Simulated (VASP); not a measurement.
# What PBE and SCAN cost for CH3ClFY

The system is CH3ClFY in a periodic box. A run at the SCAN level (7 atoms, 1×1×1 k mesh) took 5.5 min in VASP, with 1 MPI rank on an Intel Xeon 6975P-C (Granite Rapids). Every run below took under ten minutes.

Cell: 7 atoms, edges of 12.000, 14.000 and 12.000 Å, angles of 90°. Single points with forces and stress, run with VASP 6.6.1. Settings: a 1×1×1 k mesh; no spin polarisation. Hardware for each run: 1 MPI rank on an Intel Xeon 6975P-C (Granite Rapids).
- PBE (plane waves to 520 eV with PAW (C, Cl, F, H, Y_sv)): 2.2 min; gap 2.83 eV, largest force 0.209 eV/Å
- SCAN (plane waves to 400 eV with PAW (C_s, Cl, F_s, H_s, Y_sv)): 5.5 min; gap 3.51 eV, largest force 0.128 eV/Å

No cost ratio is given, since the runs differ in settings.

The SCAN run was launched with `mpirun -np 1 vasp_gam > vasp.out`.

Times are wall-clock times, each measured once on a host shared with other jobs, which makes it rough. Gaps lie between the cell's highest filled and lowest empty level on the k mesh. The results hold for the settings shown, and need not be converged.
